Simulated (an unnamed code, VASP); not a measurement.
# RbNH2: PBEsol and r²SCAN

The system is a crystal of composition RbNH2. A relaxation of cell and atoms at the r²SCAN+rVV10 level (4 atoms, 8×8×6 k mesh) finished in 15 min in VASP, with 1 MPI rank on an AMD EPYC (Zen 5).

Starting cell: 4 atoms, space group P4/mmm, edges of 3.324, 3.324 and 4.068 Å, angles of 90°, 11.24 Å³ per atom. Relaxation of cell and atoms, run with VASP 6.6.1. Settings: plane waves to 660 eV with PAW (H, N, Rb_sv); an 8×8×6 k mesh; no spin polarisation. r²SCAN+rVV10 took 15 min with 1 MPI rank on an AMD EPYC (Zen 5). Result: relaxed volume 11.76 Å³/atom, no gap.

The time of r²SCAN+rVV10 includes a first relaxation with PBE, which took 98 s.

Starting cell: 4 atoms, space group P4/mmm, edges of 3.497, 3.497 and 4.949 Å, angles of 90°, 15.13 Å³ per atom. Relaxation of cell and atoms, computed with the unnamed code. Settings: plane waves to 420 eV with PAW; a 6×6×4 k mesh; no spin polarisation; PBEsol. Result: relaxed volume 11.24 Å³/atom, no gap.

Each step of the r²SCAN+rVV10 run was launched with `mpirun -np 1 vasp_std > vasp.out`.

Times are wall-clock times, each measured once on a shared host, where other jobs can slow it. The results hold for the settings shown, and need not be converged.
